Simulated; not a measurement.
# How long does r²SCAN take for LiBeBSi?

LiBeBSi (SMILES [Li][Be][B]=[Si]) has 4 atoms, and is taken here as neutral and with spin multiplicity 3, which need not be its ground state. A run at the r²SCAN-D4/def2-SVP level (50 basis functions) needed 4.8 s, on 1 thread of an Intel Xeon at 2.5 GHz (Skylake/Cascade Lake).

Neighbour distances: B–Si 1.83 Å, Be–B 1.79 Å, Li–Be 2.24 Å. Single points, computed with an electronic-structure code. Settings: unrestricted. Hardware for each run: 1 thread of an Intel Xeon at 2.5 GHz (Skylake/Cascade Lake).

| Method | Basis | Energy (hartree) | Wall time | Notes |
| --- | --- | --- | --- | --- |
| r²SCAN-D4 | def2-SVP (50 functions) | −336.22399 | 4.8 s | no search from other starts |
| HF | STO-3G (24 functions) | −331.54153 | 1.8 s |  |

No cost ratio is given, since the runs differ in settings. ⟨S²⟩ of the unrestricted determinant reaches 2.19, against 2.00 for a pure spin state.

The r²SCAN-D4/def2-SVP run was launched with `dft run input.yaml --threads 1 --pin off --max-ram 2610MiB --events-out events.jsonl --progress --plain --runs-dir runs`.

Times are wall-clock times, each measured once on a host shared with other jobs, which makes it rough. The program was a development build of December 2026, and later builds may differ in speed. Unless noted, its times include a search for a lower state from other starts. Results belong to these settings; their convergence is not shown here.
